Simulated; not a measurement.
# What PBE and RPA@PBE cost for CsI2

CsI2 has 3 atoms, and is taken here with a charge of −1 and with spin multiplicity 5, which need not be its ground state. A run at the RPA@PBE/def2-TZVPD level (150 basis functions) needed 65 s, on 4 threads of an Arm Neoverse V1, building on an earlier run. Every run below took under five minutes.

No bond of normal length joins Cs, I and I, which come within 5.04 Å. Single points, computed with an electronic-structure code. Settings: def2-TZVPD (150 functions); unrestricted; no search from other starts; core potential; started from an earlier run. Each one ran with 4 threads of an Arm Neoverse V1.

| Method | Energy (hartree) | Correlation energy (hartree) | Wall time | Notes |
| --- | --- | --- | --- | --- |
| LDA | −614.58072 | – | 30 s |  |
| PBE-D4 | −615.48458 | – | 28 s |  |
| r²SCAN-D4 | −615.73824 | – | 1.7 min |  |
| BHLYP-D4 | −615.35866 | – | 48 s |  |
| LC-ωPBE | −615.60080 | – | 34 s |  |
| PBE0-D4 | −615.53077 | – | 55 s |  |
| B2PLYP | −615.08320 | – | 88 s | 8 frozen orbitals |
| MP2 | −614.20976 | −1.04440 | 26 s | 8 frozen orbitals |
| RPA@PBE | −614.51540 | −1.38048 | 65 s | 8 frozen orbitals |

No ratio to PBE-D4 is drawn for the higher levels, because of a start from an earlier run. The highest filled level lies above zero in at least one run, where the extra charge is then held only by the finite basis.

The RPA@PBE run was launched with `dft run in.yaml --threads 4 --pin off --events-out ev --progress --plain --max-ram 3916MiB`.

Times are wall-clock times, each measured once on a shared host, where other jobs can slow it. The program was a development build of December 2026, and later builds may differ in speed. The results hold for the settings shown, and need not be converged.
